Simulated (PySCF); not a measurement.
# Timings for C3H2GdN3OS3: revPBE and TPSS

C3H2GdN3OS3 has 13 atoms, and is taken here as neutral and with spin multiplicity 1. A run at the TPSS level (195 basis functions) needed 59 s in PySCF, on 4 threads of an Intel Xeon at 2.5 GHz (Skylake/Cascade Lake), building on an earlier run. Every run below took under five minutes.

Neighbour distances include: Gd–O 2.41 Å, Gd–N 2.23 Å, C–S 1.58 Å, C–N 1.20 Å. Single points with forces, run with PySCF 2.14.0. Settings: Gd lcecp-1-SVP with ECP53, N def2-SVP, C def2-SVP, S def2-SVP, O def2-SVP, H def2-SVP (195 functions); density fitting; 7 f electrons in the core, outside the multiplicity; started from an earlier run. Each run used 4 threads of an Intel Xeon at 2.5 GHz (Skylake/Cascade Lake).
- revPBE: 40 s; energy −1584.79547 hartree, HOMO–LUMO gap 3.40 eV, dipole 6.53 D
- TPSS: 59 s; energy −1585.19657 hartree, HOMO–LUMO gap 3.65 eV, dipole 6.61 D

No cost ratio is given, because of a start from an earlier run.

The TPSS run was launched with `OMP_NUM_THREADS=4 python run.py`.

Times are wall-clock times, each measured once on a shared host, where other jobs can slow it. The results hold for the settings shown, and need not be converged.
